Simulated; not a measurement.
# CH4FNO3 at 3 levels of theory: results, times and hardware

CH4FNO3 (SMILES ONC(O)(O)F) has 10 atoms, and is taken here as neutral and with spin multiplicity 1. A run at the CCSD(T)/def2-SVP level (104 basis functions) needed 14 s, on 2 threads of an Arm Neoverse V2. Every run below took under a minute.

Neighbour distances include: C–F 1.38 Å, N–O 1.42 Å, C–O 1.38 Å, C–N 1.43 Å. Single points, computed with an electronic-structure code. Each one ran with 2 threads of an Arm Neoverse V2.

| Method | Basis | Energy (hartree) | Correlation energy (hartree) | Wall time | Notes |
| --- | --- | --- | --- | --- | --- |
| MP2 | def2-TZVPP (242 functions) | −420.14581 | −1.33729 | 5.4 s | 6 frozen orbitals |
| CCSD(T) | def2-SVP (104 functions) | −419.39026 | −1.09639 | 14 s | 6 frozen orbitals |

No ratio is drawn from the two times, since the runs differ in settings.

Another geometry was used too. Neighbour distances include: C–F 1.39 Å, N–O 1.40 Å, C–O 1.36 Å, C–N 1.43 Å. Single point, computed with an electronic-structure code. Settings: def2-SVP (104 functions); no search from other starts. r²SCAN-D4 took 1.6 s on 2 threads of an Arm Neoverse V2. Result: energy −420.20985 hartree.

The CCSD(T)/def2-SVP run was launched with `dft run input.yaml --threads 2 --pin off --max-ram 4350MiB --events-out events.jsonl --progress --plain --runs-dir runs`.

Each time is the wall time of a single run on a shared host, where other jobs can slow it. The program was a development build of December 2026, and later builds may differ in speed. Unless noted, its times include a search for a lower state from other starts. The results hold for the settings shown, and need not be converged.
